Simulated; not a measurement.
Lu2AgHg: results and run times by method

The system is a crystal of composition Lu2AgHg. A relaxation of cell and atoms at the r²SCAN level (4 atoms, 12×12×12 k mesh) finished in 3.7 min, on 1 thread of an Arm Neoverse V1. Every run below took under five minutes.

Starting cell: 4 atoms, space group Fm-3m, edges of 5.051 Å, angles of 60°, 22.78 Å³ per atom. Relaxations of cell and atoms, run with an electronic-structure code. Settings: a 12×12×12 k mesh; no spin polarisation. Each one ran with 1 thread of an Arm Neoverse V1.

Method  Basis        Relaxed volume (Å³/atom)  Gap (eV)  Wall time
PBE     PAW, 420 eV  23.52                     none      2.5 min
r²SCAN  PAW, 500 eV  22.87                     none      3.7 min

No cost ratio is given, since the runs differ in settings.

The r²SCAN run was launched with:
    dft run input.yaml --threads 1 --pin off --max-ram 2560MiB --backend cpu --events-out ev --progress --plain --runs-dir out

Each time is the wall time of a single run on a shared host, where other jobs can slow it. The times of the program are those of a development build of December 2026. Results belong to these settings; their convergence is not shown here.
